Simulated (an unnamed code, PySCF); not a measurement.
# Timings for Si3H7OF: PBE, CCSD(T) and more

Si3H7OF (SMILES F[SiH2]O[SiH2][SiH3]) has 12 atoms, and is taken here as neutral and with spin multiplicity 1. A run at the CCSD(T)/def2-TZVPP level (286 basis functions) needed 96 s in the unnamed code, on 4 threads of an Intel Xeon Platinum 8559C (Emerald Rapids).

Neighbour distances: Si–Si 2.35 Å, Si–F 1.59 Å, Si–O 1.62 to 1.65 Å, Si–H 1.48 to 1.49 Å. Single points, run with the unnamed code. Each one ran with 4 threads of an Intel Xeon Platinum 8559C (Emerald Rapids).

| Method | Basis | Energy (hartree) | Correlation energy (hartree) | HOMO–LUMO gap (eV) | Dipole (D) | Wall time | Notes |
| --- | --- | --- | --- | --- | --- | --- | --- |
| PBE-D4 | def2-TZVPP (286 functions) | −1047.37257 | – | 5.50 | 1.13 | 1.7 s | also forces |
| r²SCAN-D4 | def2-TZVPP (286 functions) | −1047.85183 | – | 6.06 | 1.16 | 2.5 s | also forces |
| B3LYP-D4 | def2-TZVPP (286 functions) | −1048.09691 | – | 7.20 | 1.22 | 3.6 s | also forces |
| PBE0-D4 | def2-TZVPP (286 functions) | −1047.46616 | – | 7.55 | – | 2.2 s |  |
| ωB97X-V | def2-TZVPP (286 functions) | −1047.81431 | – | 11.90 | – | 5.5 s |  |
| B2PLYP | def2-TZVPP (286 functions) | −1047.54475 | – | – | – | 3.7 s | 17 frozen orbitals |
| MP2 | def2-QZVPP (534 functions) | −1046.41566 | −0.92511 | – | – | 17 s | 17 frozen orbitals |
| CCSD(T) | def2-TZVPP (286 functions) | −1046.39210 | −0.93851 | – | – | 96 s | 17 frozen orbitals |

With matching settings and hardware, r²SCAN-D4/def2-TZVPP took about 1.5 times as long as PBE-D4/def2-TZVPP, and B3LYP-D4/def2-TZVPP about 2.1 times. No ratio to PBE-D4/def2-TZVPP is drawn for the other higher levels, since the runs differ in settings.

Another geometry was used too. Neighbour distances: Si–Si 2.30 Å, Si–F 1.61 Å, Si–O 1.60 to 1.64 Å, Si–H 1.45 to 1.47 Å. NMR calculations with field gradients, run with PySCF 2.14.0 (with in-house routines). Settings: density fitting. Hardware for each run: 1 thread of an AMD EPYC 9B45 (Zen 5).

| Method | Basis | Mean H shielding (ppm) | HOMO–LUMO gap (eV) |
| --- | --- | --- | --- |
| BP86 | cc-pVTZ (260 functions) | 26.91 | 5.78 |
| PBE0 | pcSseg-1 (141 functions) | 27.15 | 7.94 |

The CCSD(T)/def2-TZVPP run was launched with `dft run in.yaml --threads 4 --pin off --events-out ev --progress --plain --max-ram 10444MiB`.

Times are wall-clock times, each measured once on a shared host, where other jobs can slow it. The times of the unnamed code are those of a development build of December 2026. Unless noted, its times include a search for a lower state from other starts. Results belong to these settings; their convergence is not shown here.
